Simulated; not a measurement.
What HF and r²SCAN cost for AlSi2H3

AlSi2H3 has 6 atoms, and is taken here with a charge of +1 and with spin multiplicity 2. A run at the r²SCAN-D4/def2-SVP level (69 basis functions) finished in 4.5 s, on 1 thread of an Arm Neoverse V1. Every run below took under ten seconds.

Neighbour distances: Si–Si 2.25 Å, Al–Si 2.53 to 2.71 Å, Si–H 1.49 Å, Al–H 1.56 Å. Single points, run with an electronic-structure code. Settings: unrestricted. Hardware for each run: 1 thread of an Arm Neoverse V1.

Method     Basis                    Energy (hartree)  Wall time  Notes
r²SCAN-D4  def2-SVP (69 functions)  −822.47321        4.5 s      no search from other starts
HF         STO-3G (30 functions)    −811.66328        0.70 s

No cost ratio is given, since the runs differ in settings. ⟨S²⟩ of the unrestricted determinant reaches 0.98, against 0.75 for a pure spin state.

The r²SCAN-D4/def2-SVP run was launched with:
    dft run input.yaml --threads 1 --pin off --max-ram 2610MiB --events-out events.jsonl --progress --plain --runs-dir runs

Times are wall-clock times, each measured once on a shared host, where other jobs can slow it. The program was a development build of December 2026, and later builds may differ in speed. Unless noted, its times include a search for a lower state from other starts. The results hold for the settings shown, and need not be converged.
